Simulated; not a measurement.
# Timings for C2H3AlGe: HF and r²SCAN

C2H3AlGe (SMILES [AlH2][CH]=[C]=[Ge]) has 7 atoms, and is taken here as neutral and with spin multiplicity 3, which need not be its ground state. A run at the r²SCAN-D4/def2-SVP level (93 basis functions) finished in 2.7 s, on 2 threads of an Arm Neoverse V2. Every run below took under ten seconds.

Neighbour distances include: Ge–C 1.83 Å, Al–C 1.97 Å, C–C 1.32 Å, Al–H 1.55 Å. Single points, run with an electronic-structure code. Settings: unrestricted. Each one ran with 2 threads of an Arm Neoverse V2.
- r²SCAN-D4 (def2-SVP, 93 functions; no search from other starts): 2.7 s; energy −2396.84855 hartree
- HF (STO-3G, 40 functions): 0.44 s; energy −2367.16826 hartree

No cost ratio is given, since the runs differ in settings.

The r²SCAN-D4/def2-SVP run was launched with `dft run input.yaml --threads 2 --pin off --max-ram 4350MiB --events-out events.jsonl --progress --plain --runs-dir runs`.

Each time is the wall time of a single run on a host shared with other jobs, which makes it rough. The times of the program are those of a development build of December 2026. Unless noted, its times include a search for a lower state from other starts. Results belong to these settings; their convergence is not shown here.
